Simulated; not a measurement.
Timings for C3H11GaOSi: HF and r²SCAN

C3H11GaOSi has 17 atoms, and is taken here as neutral and with spin multiplicity 1. A run at the r²SCAN-D4/def2-SVP level (161 basis functions) needed 2.6 s, on 4 threads of an Arm Neoverse V1. Every run below took under ten seconds.

Neighbour distances include: Ga–O 1.82 Å, Si–O 1.62 Å, Si–C 1.90 Å, C–C 1.52 Å. No bond of normal length joins C2H6 and CH5GaOSi, which come within 2.90 Å. Single points, computed with an electronic-structure code. Each run used 4 threads of an Arm Neoverse V1.

Method     Basis                     Energy (hartree)  Wall time  Notes
r²SCAN-D4  def2-SVP (161 functions)  −2409.95864       2.6 s      no search from other starts
HF         STO-3G (58 functions)     −2378.96793       1.6 s

No cost ratio is given, since the runs differ in settings.

The r²SCAN-D4/def2-SVP run was launched with:
    dft run input.yaml --threads 4 --pin off --max-ram 7830MiB --events-out events.jsonl --progress --plain --runs-dir runs

Times are wall-clock times, each measured once on a host shared with other jobs, which makes it rough. The program was a development build of December 2026, and later builds may differ in speed. Unless noted, its times include a search for a lower state from other starts. Results belong to these settings; their convergence is not shown here.
